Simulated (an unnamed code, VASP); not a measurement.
# The cost of calculations on LiScF4

The system is a crystal of composition LiScF4. A relaxation of cell and atoms at the r²SCAN+rVV10 level (6 atoms, 6×6×6 k mesh) needed 18 min in VASP, with 1 MPI rank on an AMD EPYC (Zen 5).

Starting cell: 6 atoms, space group F-43m, edges of 4.463 Å, angles of 60°, 10.48 Å³ per atom. Relaxation of cell and atoms, run with VASP 6.6.1. Settings: plane waves to 830 eV with PAW (F, Li_sv, Sc_sv); a 6×6×6 k mesh; no spin polarisation. r²SCAN+rVV10 took 18 min with 1 MPI rank on an AMD EPYC (Zen 5). Result: relaxed volume 10.39 Å³/atom, gap 0.64 eV.

The time of r²SCAN+rVV10 includes a first relaxation with PBE, which took 2.4 min.

Starting cell: 6 atoms, space group P1, edges of 4.377, 4.371 and 4.410 Å, angles of 61.2°, 59.7° and 61.8°, 10.14 Å³ per atom. Relaxation of cell and atoms, computed with the unnamed code. Settings: plane waves to 420 eV with PAW; a 6×6×6 k mesh; no spin polarisation; PBEsol. Result: relaxed volume 13.02 Å³/atom, gap 5.78 eV.

Each step of the r²SCAN+rVV10 run was launched with `mpirun -np 1 vasp_std > vasp.out`.

Times are wall-clock times, each measured once on a shared host, where other jobs can slow it. Gaps are read on the k mesh, which can miss the band edges. Results belong to these settings; their convergence is not shown here.
